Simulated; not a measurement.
Timings for C6H12O2: LDA, CCSD(T) and more

C6H12O2 (SMILES CCCCOC(C)=O) has 20 atoms, and is taken here as neutral and with spin multiplicity 1. A run at the CCSD(T)/def2-TZVPP level (416 basis functions) finished in 31 s, on one NVIDIA H100 GPU and 2 threads of an AMD EPYC 7R13 (Zen 3). Every run below took under a minute.

Neighbour distances: C–O 1.20 to 1.43 Å, C–C 1.50 to 1.52 Å, C–H 1.09 to 1.10 Å. Single points, computed with an electronic-structure code. Each one ran with one NVIDIA H100 GPU and 2 threads of an AMD EPYC 7R13 (Zen 3).

Method     Basis                       Energy (hartree)  Correlation energy (hartree)  HOMO–LUMO gap (eV)  Dipole (D)  Wall time  Notes
LDA        def2-TZVPP (416 functions)  −383.19520        –                             5.46                –           4.4 s
BLYP-D4    def2-TZVPP (416 functions)  −386.36155        –                             5.52                –           4.5 s
B97M-V     def2-TZVPP (416 functions)  −386.44955        –                             6.37                –           6.0 s
r²SCAN-D4  def2-TZVPP (416 functions)  −386.27095        –                             6.12                1.82        5.5 s      also forces
HSE06-D4   def2-TZVPP (416 functions)  −386.02625        –                             7.53                –           8.5 s
LC-ωPBE    def2-TZVPP (416 functions)  −386.25266        –                             13.60               –           6.0 s
PBE0-D4    def2-TZVPP (416 functions)  −386.04851        –                             8.33                –           6.5 s
B2PLYP     def2-TZVPP (416 functions)  −386.16545        –                             –                   –           6.5 s      8 frozen orbitals
MP2        def2-QZVPP (816 functions)  −385.70723        −1.59114                      –                   –           12 s       8 frozen orbitals
RPA@PBE    def2-TZVPP (416 functions)  −386.42622        −2.41513                      –                   –           6.5 s      8 frozen orbitals
CCSD(T)    def2-TZVPP (416 functions)  −385.70919        −1.61086                      –                   –           31 s       8 frozen orbitals

No ratio to LDA/def2-TZVPP is drawn for the higher levels, because of different settings or a GPU on a shared host.

The CCSD(T)/def2-TZVPP run was launched with:
    dft run in.yaml --threads 2 --pin off --events-out ev --progress --plain --max-ram 32768MiB --backend cuda --devices 0, --max-vram 18GiB

Each time is the wall time of a single run on a shared host, where other jobs can slow it. Other jobs may have used the GPU too. The times of the program are those of a development build of December 2026. Unless noted, its times include a search for a lower state from other starts. The results hold for the settings shown, and need not be converged.
